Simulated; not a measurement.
# What PBE and PBE0 cost for Cu4Cl4

Cu4Cl4 has 8 atoms, and is taken here as neutral and with spin multiplicity 1. A run at the PBE0-D4/def2-TZVP level (328 basis functions) took 25 s, on 4 threads of an AMD EPYC 7B13 (Zen 3), building on an earlier run. Every run below took under a minute.

Neighbour distances: Cu–Cu 2.45 Å, Cu–Cl 2.40 Å. Single points, run with an electronic-structure code. Settings: def2-TZVP (328 functions); no search from other starts; started from an earlier run. Hardware for each run: 4 threads of an AMD EPYC 7B13 (Zen 3).
- PBE-D4 (also forces): 9.5 s; energy −8401.60643 hartree, HOMO–LUMO gap 2.80 eV
- r²SCAN-D4: 20 s; energy −8403.16040 hartree, HOMO–LUMO gap 3.26 eV
- PBE0-D4: 25 s; energy −8401.73922 hartree, HOMO–LUMO gap 5.60 eV

No ratio to PBE-D4 is drawn for r²SCAN-D4 or PBE0-D4, since the runs differ in settings.

The PBE0-D4 run was launched with `dft run in.yaml --threads 4 --pin off --events-out ev --progress --plain --max-ram 6963MiB`.

Times are wall-clock times, each measured once on a host shared with other jobs, which makes it rough. The program was a development build of December 2026, and later builds may differ in speed. Results belong to these settings; their convergence is not shown here.
